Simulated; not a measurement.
# Timings for AlSiH7O2: PBE, CCSD(T) and more

AlSiH7O2 has 11 atoms, and is taken here as neutral and with spin multiplicity 1. A run at the CCSD(T)/def2-TZVPP level (244 basis functions) finished in 1.7 min, on 4 threads of an Arm Neoverse V1. Every run below took under five minutes.

Neighbour distances include: Si–O 1.69 Å, Al–O 1.74 to 1.98 Å, Si–H 1.47 to 1.48 Å, Al–H 1.59 to 1.60 Å. The geometry need not be a minimum. Single points, computed with an electronic-structure code. Each run used 4 threads of an Arm Neoverse V1.

| Method | Basis | Energy (hartree) | Correlation energy (hartree) | HOMO–LUMO gap (eV) | Wall time | Notes |
| --- | --- | --- | --- | --- | --- | --- |
| BLYP-D4 | def2-TZVPP (244 functions) | −686.74215 | – | – | 1.9 s |  |
| PBE-D4 | def2-TZVPP (244 functions) | −686.30190 | – | – | 1.9 s |  |
| B97M-V | def2-TZVPP (244 functions) | −686.58994 | – | – | 8.5 s |  |
| r²SCAN-D4 | def2-TZVPP (244 functions) | −686.63511 | – | – | 4.3 s |  |
| HF | STO-3G (35 functions) | −676.42743 | – | – | 0.10 s |  |
| B3LYP-D4 | def2-TZVPP (244 functions) | −686.83116 | – | – | 2.6 s |  |
| PBE0-D4 | def2-TZVPP (244 functions) | −686.36123 | – | 6.70 | 2.9 s |  |
| ωB97M-V | def2-TZVPP (244 functions) | −686.66498 | – | – | 8.0 s |  |
| PBE-QIDH | def2-TZVPP (244 functions) | −686.17085 | – | – | 5.5 s | 12 frozen orbitals |
| MP2 | def2-QZVPP (464 functions) | −685.64442 | −0.77054 | – | 20 s | 12 frozen orbitals |
| RPA@PBE | def2-TZVPP (244 functions) | −685.99672 | −1.20529 | – | 8.0 s | 12 frozen orbitals |
| CCSD(T) | def2-TZVPP (244 functions) | −685.62753 | −0.77854 | – | 1.7 min | 12 frozen orbitals |

At the same numerical settings on the same kind of machine, PBE-QIDH/def2-TZVPP took about 3.0 times as long as PBE-D4/def2-TZVPP, RPA@PBE/def2-TZVPP about 4.3 times and CCSD(T)/def2-TZVPP about 55 times. No ratio to PBE-D4/def2-TZVPP is drawn for MP2/def2-QZVPP, since the runs differ in settings.

The CCSD(T)/def2-TZVPP run was launched with `dft run in.yaml --threads 4 --pin off --events-out ev --progress --plain --max-ram 9574MiB`.

Each time is the wall time of a single run on a shared host, where other jobs can slow it. The program was a development build of December 2026, and later builds may differ in speed. Unless noted, its times include a search for a lower state from other starts. The results hold for the settings shown, and need not be converged.
